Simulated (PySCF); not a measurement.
# C5H7FO3: results and run times by method

C5H7FO3 (SMILES O=C1OCCC(CF)O1) has 16 atoms, and is taken here as neutral and with spin multiplicity 1. An NMR calculation at the PBE0/pcSseg-1 level (188 basis functions) needed 25 s in PySCF, on 1 thread of an Intel Xeon 6975P-C (Granite Rapids). Every run below took under a minute.

Neighbour distances: C–F 1.37 Å, C–O 1.19 to 1.43 Å, C–C 1.52 to 1.54 Å, C–H 1.09 to 1.10 Å. NMR calculations with field gradients, computed with PySCF 2.14.0 (with in-house routines). Settings: pcSseg-1 (188 functions); density fitting.
- BLYP: 35 s on 1 thread of an Arm Neoverse V2; mean C shielding 92.4 ppm, mean H shielding 27.72 ppm, HOMO–LUMO gap 6.20 eV
- PBE0 (also fields on a grid): 25 s on 1 thread of an Intel Xeon 6975P-C (Granite Rapids); mean C shielding 104.2 ppm, mean H shielding 27.72 ppm, HOMO–LUMO gap 8.92 eV

No ratio is drawn from the two times, since the runs differ in hardware and settings.

Times are wall-clock times, each measured once on a host shared with other jobs, which makes it rough. Results belong to these settings; their convergence is not shown here.
